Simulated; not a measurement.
# AlB2H2Cl at 6 levels of theory: results, times and hardware

AlB2H2Cl (SMILES [Cl][Al]1[BH][BH]1) has 6 atoms, and is taken here as neutral and with spin multiplicity 1. A run at the CCSD(T)/def2-TZVPP level (174 basis functions) finished in 38 s, on 2 threads of an Arm Neoverse N1. Every run below took under a minute.

Neighbour distances: Al–Cl 2.08 Å, Al–B 2.08 Å, B–B 1.48 Å, B–H 1.19 Å. Single points, run with an electronic-structure code. Settings: def2-TZVPP (174 functions). Each one ran with 2 threads of an Arm Neoverse N1.
- PBE-D4: 2.9 s; energy −753.14881 hartree
- r²SCAN-D4: 7.0 s; energy −753.46102 hartree
- B3LYP-D4: 4.4 s; energy −753.60229 hartree
- PBE0-D4: 4.1 s; energy −753.21536 hartree, HOMO–LUMO gap 3.95 eV
- ωB97M-V: 14 s; energy −753.48446 hartree
- CCSD(T) (12 frozen orbitals): 38 s; energy −752.48163 hartree, correlation energy −0.53001 hartree

At the same numerical settings on the same kind of machine, r²SCAN-D4 took about 2.4 times as long as PBE-D4, ωB97M-V about 4.8 times and CCSD(T) about 13 times.

The CCSD(T) run was launched with `dft run in.yaml --threads 2 --pin off --events-out ev --progress --plain --max-ram 4352MiB`.

Each time is the wall time of a single run on a shared host, where other jobs can slow it. The times of the program are those of a development build of December 2026. Unless noted, its times include a search for a lower state from other starts. The results hold for the settings shown, and need not be converged.
